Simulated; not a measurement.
# What PBE and r²SCAN cost for BaTiSe3

The system is a crystal of composition BaTiSe3. A relaxation of cell and atoms at the r²SCAN level (10 atoms, 6×6×6 k mesh) finished in 5.6 min, on 1 thread of an Arm Neoverse V1. Every run below took under ten minutes.

Starting cell: 10 atoms, space group P6_3/mmc, edges of 7.108, 7.108 and 6.051 Å, angles of 90°, 90° and 120°, 26.48 Å³ per atom. Relaxations of cell and atoms, computed with an electronic-structure code. Settings: a 6×6×6 k mesh; no spin polarisation.
- PBE (plane waves to 420 eV with PAW): 2.3 min on 1 thread of an Arm Neoverse V2; relaxed volume 26.29 Å³/atom, no gap
- r²SCAN (plane waves to 500 eV with PAW): 5.6 min on 1 thread of an Arm Neoverse V1; relaxed volume 26.29 Å³/atom, no gap

No cost ratio is given, since the runs differ in hardware and settings.

The r²SCAN run was launched with `dft run input.yaml --threads 1 --pin off --max-ram 2560MiB --backend cpu --events-out ev --progress --plain --runs-dir out`.

Each time is the wall time of a single run on a shared host, where other jobs can slow it. The program was a development build of December 2026, and later builds may differ in speed. Results belong to these settings; their convergence is not shown here.
